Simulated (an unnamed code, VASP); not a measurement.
# The cost of calculations on Si30C

The system is a supercell of composition Si30C with a charge of −2 per cell. A run at the HSE06 level (31 atoms, 1×1×1 shifted k mesh) needed 7.8 min in VASP, with 1 MPI rank on an AMD EPYC (Zen 5).

Cell: 31 atoms, edges of 9.474 Å, angles of 109.5°, 21.12 Å³ per atom. Single points with forces and stress, computed with VASP 6.6.1. Settings: plane waves to 520 eV with PAW (C, Si); a 1×1×1 shifted k mesh; no spin polarisation.

| Method | Largest force (eV/Å) | Wall time | Hardware | Notes |
| --- | --- | --- | --- | --- |
| LDA | 0.137 | 1.7 min | 1 MPI rank, Intel Xeon (Emerald Rapids) |  |
| PBE | 0.071 | 2.5 min | 1 MPI rank, AMD EPYC (Zen 5) | symmetry off; also fields on a grid |
| HSE06 | 0.112 | 7.8 min | 1 MPI rank, AMD EPYC (Zen 5) | PRECFOCK = Fast; symmetry off; also fields on a grid |

With matching settings and hardware, HSE06 took about 3.1 times as long as PBE. The time of HSE06 includes a first step with PBE, which took 2.5 min.

The cell is the same as above. Single points with forces, run with the unnamed code. Settings: a 1×1×1 shifted k mesh; no spin polarisation. Each one ran with 8 threads of an Intel Xeon Platinum 8488C (Sapphire Rapids).

| Method | Basis | Gap (eV) | Largest force (eV/Å) |
| --- | --- | --- | --- |
| PBE | PAW (an earlier set), 550 eV | 0.02 | 0.069 |
| r²SCAN | PAW (an earlier set), 500 eV | 0.02 | 0.158 |

Each step of the HSE06 run was launched with `mpirun -np 1 vasp_std > vasp.out`.

Times are wall-clock times, each measured once on a shared host, where other jobs can slow it. Gaps lie between the cell's highest filled and lowest empty level on the k mesh. The 1×1×1 mesh is coarse, and a denser one would cost more. Results belong to these settings; their convergence is not shown here.
